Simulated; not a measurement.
# How long does HSE06 take for Ga17N15?

The system is a supercell of composition Ga17N15 with a charge of −2 per cell. A run at the HSE06 level (32 atoms, 1×1×1 shifted k mesh) finished in 9.5 s, on one NVIDIA H100 GPU and 2 threads of an AMD EPYC 7R13 (Zen 3), building on an earlier run. Every run below took under ten seconds.

Cell: 32 atoms, edges of 6.437, 6.437 and 10.487 Å, angles of 90°, 90° and 120°, 11.76 Å³ per atom. Single points with forces, run with an electronic-structure code. Settings: a 1×1×1 shifted k mesh; no spin polarisation. Hardware for each run: one NVIDIA H100 GPU and 2 threads of an AMD EPYC 7R13 (Zen 3).

| Method | Basis | Gap (eV) | Largest force (eV/Å) | Wall time | Notes |
| --- | --- | --- | --- | --- | --- |
| LDA | PAW (an earlier set), 420 eV | 1.67 | 0.170 | 2.6 s |  |
| PBE | PAW (an earlier set), 550 eV | 1.73 | 0.016 | 2.7 s |  |
| r²SCAN | PAW (an earlier set), 500 eV | 2.04 | 0.208 | 6.2 s |  |
| HSE06 | PAW (an earlier set), 420 eV | 2.85 | 0.108 | 9.5 s | started from an earlier run; also populations and analysis of states |

No ratio to PBE is drawn for r²SCAN or HSE06, since the runs differ in settings. From LDA to HSE06 the gap goes from 1.67 to 2.85 eV. At one k point in this cell, the results of HSE06 may be off.

Each time is the wall time of a single run on a shared host, where other jobs can slow it. Other jobs may have used the GPU too. The times of the program are those of a development build of December 2026. Gaps lie between the cell's highest filled and lowest empty level on the k mesh. The 1×1×1 mesh is coarse, and a denser one would cost more. Results belong to these settings; their convergence is not shown here.
